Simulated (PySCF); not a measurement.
# AlSiH3OF2: results and run times by method

The system is AlSiH3OF2 in a periodic box. A run at the G₀W₀@PBE0 level (8 atoms, 1×1×1 k mesh) finished in 45 s in PySCF, on 2 threads of an Intel Xeon at 2.7 GHz, building on an earlier run. Every run below took under a minute.

Cell: 8 atoms, edges of 13.000, 15.000 and 12.000 Å, angles of 90°. Single points, run with PySCF 2.14.0. Settings: Gaussian basis 6-31g* (all-electron); a 1×1×1 k mesh; no spin polarisation; integrals read from an earlier run. Each run used 2 threads of an Intel Xeon at 2.7 GHz.

| Method | Gap (eV) | Correlation energy (eV/atom) | Wall time | Notes |
| --- | --- | --- | --- | --- |
| RPA@PBE | – | −3.338 | 58 s | 13 frozen bands; time includes a second solve with a finite-size correction |
| G₀W₀@PBE0 | 12.20 | – | 45 s | 13 frozen bands |

No ratio is drawn from the two times, because of a start from an earlier run. The 12.20 eV of G₀W₀@PBE0 is a quasiparticle gap; its starting point has 8.05 eV.

The G₀W₀@PBE0 run was launched with `OMP_NUM_THREADS=2 python -u run.py > log`.

Times are wall-clock times, each measured once on a shared host, where other jobs can slow it. Gaps lie between the cell's highest filled and lowest empty level on the k mesh. The results hold for the settings shown, and need not be converged.
